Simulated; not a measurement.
# SiHS2 at 6 levels of theory: results, times and hardware

SiHS2 has 4 atoms, and is taken here as neutral and with spin multiplicity 4, which need not be its ground state. A run at the B2PLYP/def2-TZVP level (117 basis functions) took 32 s, on 1 thread of an AMD EPYC 7R13 (Zen 3). Every run below took under five minutes.

Neighbour distances: Si–S 1.99 Å, Si–H 1.48 Å. Single points, computed with an electronic-structure code. Settings: def2-TZVP (117 functions); unrestricted. Each one ran with 1 thread of an AMD EPYC 7R13 (Zen 3).

| Method | Energy (hartree) | Wall time | Notes |
| --- | --- | --- | --- |
| PBE | −1085.91920 | 21 s |  |
| r²SCAN | −1086.32457 | 72 s |  |
| B3LYP | −1086.44938 | 33 s |  |
| PBE0 | −1085.99842 | 22 s |  |
| ωB97M-V | −1086.32392 | 60 s |  |
| B2PLYP | −1086.01314 | 32 s | 15 frozen orbitals |

No ratio to PBE is drawn for the higher levels, because of searches for a lower state.

The B2PLYP run was launched with `dft run in.yaml --threads 1 --pin off --events-out ev --progress --plain --max-ram 8192MiB --backend cpu`.

Each time is the wall time of a single run on a host shared with other jobs, which makes it rough. The program was a development build of December 2026, and later builds may differ in speed. Unless noted, its times include a search for a lower state from other starts. Results belong to these settings; their convergence is not shown here.
